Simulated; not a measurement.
Timings for Si2H3O2F: HF and r²SCAN

Si2H3O2F (SMILES O=[Si](F)O[SiH3]) has 8 atoms, and is taken here as neutral and with spin multiplicity 1. A run at the r²SCAN-D4/def2-SVP level (93 basis functions) needed 1.5 s, on 1 thread of an Intel Xeon 6975P-C (Granite Rapids). Every run below took under ten seconds.

Neighbour distances: Si–F 1.59 Å, Si–O 1.50 to 1.64 Å, Si–H 1.46 Å. Single points, computed with an electronic-structure code. Hardware for each run: 1 thread of an Intel Xeon 6975P-C (Granite Rapids).

Method     Basis                    Energy (hartree)  HOMO–LUMO gap (eV)  Wall time  Notes
r²SCAN-D4  def2-SVP (93 functions)  −830.65993        5.53                1.5 s      no search from other starts
HF         STO-3G (36 functions)    −818.65879        –                   0.18 s

No ratio is drawn from the two times, since the runs differ in settings.

The r²SCAN-D4/def2-SVP run was launched with:
    dft run input.yaml --threads 1 --pin off --max-ram 2610MiB --events-out events.jsonl --progress --plain --runs-dir runs

Each time is the wall time of a single run on a host shared with other jobs, which makes it rough. The program was a development build of December 2026, and later builds may differ in speed. Unless noted, its times include a search for a lower state from other starts. The results hold for the settings shown, and need not be converged.
